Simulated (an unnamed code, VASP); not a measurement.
# NaMgF3: results and run times by method

The system is a crystal of composition NaMgF3. A run at the G₀W₀@PBE level (5 atoms, 4×4×4 k mesh) needed 5.7 s in the unnamed code, on one NVIDIA H100 GPU and 2 threads of an AMD EPYC 7R13 (Zen 3).

Cell: 5 atoms, space group Pm-3m, edges of 3.951 Å, angles of 90°, 12.33 Å³ per atom. Single points, computed with the unnamed code. Settings: no spin polarisation.

| Method | Basis | k mesh | Gap (eV) | Pressure (GPa) | Wall time | Hardware | Notes |
| --- | --- | --- | --- | --- | --- | --- | --- |
| PBE | PAW, 420 eV | 4×4×4 | 5.94 | 0.2 | 1.9 s | 1 thread, Arm Neoverse N1 | also forces and stress |
| r²SCAN | PAW, 500 eV | 6×6×6 | 6.83 | −3.5 | 2.0 s | 2 threads, AMD EPYC 7R13 (Zen 3) | also forces, stress and bands on a path |
| HSE06 | PAW, 420 eV | 4×4×4 | 8.10 | −2.4 | 16 s | 1 × NVIDIA H100 + 2 threads, AMD EPYC 7R13 (Zen 3) | also forces, stress and bands on a path |
| PBE0 | PAW, 420 eV | 4×4×4 | 8.87 | −2.4 | 10 s | 1 × NVIDIA H100 + 2 threads, AMD EPYC 7R13 (Zen 3) | also forces, stress, bands on a path and fields on a grid |
| PBE0 | PAW, 420 eV | 6×6×6 | 8.87 | −2.4 | 53 s | 1 × NVIDIA H100 + 2 threads, AMD EPYC 7R13 (Zen 3) | also forces, stress, bands on a path and fields on a grid |
| G₀W₀@HSE06 | PAW, 420 eV | 4×4×4 | 10.84 | – | 11 s | 1 × NVIDIA H100 + 2 threads, AMD EPYC 7R13 (Zen 3) | 140 empty bands; screening to 100 eV; contour deformation |
| G₀W₀@PBE | PAW, 420 eV | 4×4×4 | 9.99 | – | 5.7 s | 1 × NVIDIA H100 + 2 threads, AMD EPYC 7R13 (Zen 3) | 310 empty bands; screening to 170 eV; contour deformation |
| G₀W₀@PBEsol | PAW, 420 eV | 4×4×4 | 10.03 | – | 10 s | 1 × NVIDIA H100 + 2 threads, AMD EPYC 7R13 (Zen 3) | 310 empty bands; screening to 170 eV; contour deformation |

No ratio to PBE is drawn for the higher levels, since the runs differ in hardware and settings. From PBE to HSE06 the gap goes from 5.94 to 8.10 eV. The 10.84 eV of G₀W₀@HSE06 is a quasiparticle gap; its starting point has 8.11 eV.

The cell is the same as above. Single points, computed with VASP 6.6.1. Settings: no spin polarisation.

| Method | Basis | k mesh | Gap (eV) | Pressure (GPa) | Hardware | Notes |
| --- | --- | --- | --- | --- | --- | --- |
| PBEsol | PAW (F, Mg, Na_pv), 520 eV | 8×8×8 | 5.82 | −2.8 | 2 MPI ranks, Intel Xeon Platinum 8488C (Sapphire Rapids) | also bands on a path |
| r²SCAN | PAW (F, Mg, Na_pv), 520 eV | 8×8×8 | 6.84 | −4.3 | 2 MPI ranks, Intel Xeon Platinum 8488C (Sapphire Rapids) | also bands on a path |
| HSE06 | PAW (F, Mg, Na_pv), 520 eV | 4×4×4 | 8.09 | −2.6 | 4 MPI ranks, Intel Xeon Platinum 8559C (Emerald Rapids) | PRECFOCK = Fast; also bands on a path |
| evGW₀@PBEsol | PAW (F_GW, Mg_GW, Na_sv_GW), 500 eV | 4×4×4 | 10.95 | – | 4 MPI ranks, Intel Xeon Platinum 8488C (Sapphire Rapids) | 273 bands; screening to 150 eV; 4 iterations; PRECFOCK = Fast |

From PBEsol to r²SCAN the gap goes from 5.82 to 6.84 eV. The 10.95 eV of evGW₀@PBEsol is a quasiparticle gap; its starting point has 5.86 eV.

The starting cell is the same as above. Relaxations of cell and atoms, run with VASP 6.6.1. Settings: plane waves to 600 eV with PAW (F, Mg, Na_pv); a 6×6×6 k mesh; no spin polarisation.

| Method | Relaxed volume (Å³/atom) | Gap (eV) | Hardware |
| --- | --- | --- | --- |
| PBEsol | 11.84 | 6.01 | 2 MPI ranks, AMD EPYC 7R13 (Zen 3) |
| r²SCAN | 11.60 | 7.15 | 2 MPI ranks, Intel Xeon Platinum 8488C (Sapphire Rapids) |

The cell relaxes to 11.60 Å³ per atom with r²SCAN, against 11.84 with PBEsol.

The r²SCAN (VASP, relaxation) run was launched with `mpirun -np 2 vasp_std > vasp.out`.

Each time is the wall time of a single run on a shared host, where other jobs can slow it. Other jobs may have used the GPU too. The unnamed code was a development build of December 2026, and later builds may differ in speed. Gaps are read on the k mesh, which can miss the band edges. The results hold for the settings shown, and need not be converged.
